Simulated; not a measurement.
# How long does r²SCAN take for BeHf30O64?

The system is a supercell of composition BeHf30O64 with a charge of −4 per cell. A run at the r²SCAN level (95 atoms, 1×1×1 k mesh) took 4.3 s, on one NVIDIA H100 GPU and 4 threads of an AMD EPYC 7R13 (Zen 3). Every run below took under ten seconds.

Cell: 95 atoms, edges of 10.323, 10.425 and 10.705 Å, angles of 90°, 99.7° and 90°, 11.96 Å³ per atom. Single points with forces, computed with an electronic-structure code. Settings: no spin polarisation. Hardware for each run: one NVIDIA H100 GPU and 4 threads of an AMD EPYC 7R13 (Zen 3).

| Method | Basis | k mesh | Gap (eV) | Largest force (eV/Å) | Wall time |
| --- | --- | --- | --- | --- | --- |
| PBE | PAW (an earlier set), 420 eV | 1×1×1 shifted | 0.02 | 0.127 | 3.3 s |
| r²SCAN | PAW (an earlier set), 500 eV | 1×1×1 | 0.04 | 0.259 | 4.3 s |

No cost ratio is given, since the runs differ in settings.

Each time is the wall time of a single run on a host shared with other jobs, which makes it rough. Other jobs may have used the GPU too. The program was a development build of December 2026, and later builds may differ in speed. Gaps lie between the cell's highest filled and lowest empty level on the k mesh. The results hold for the settings shown, and need not be converged.
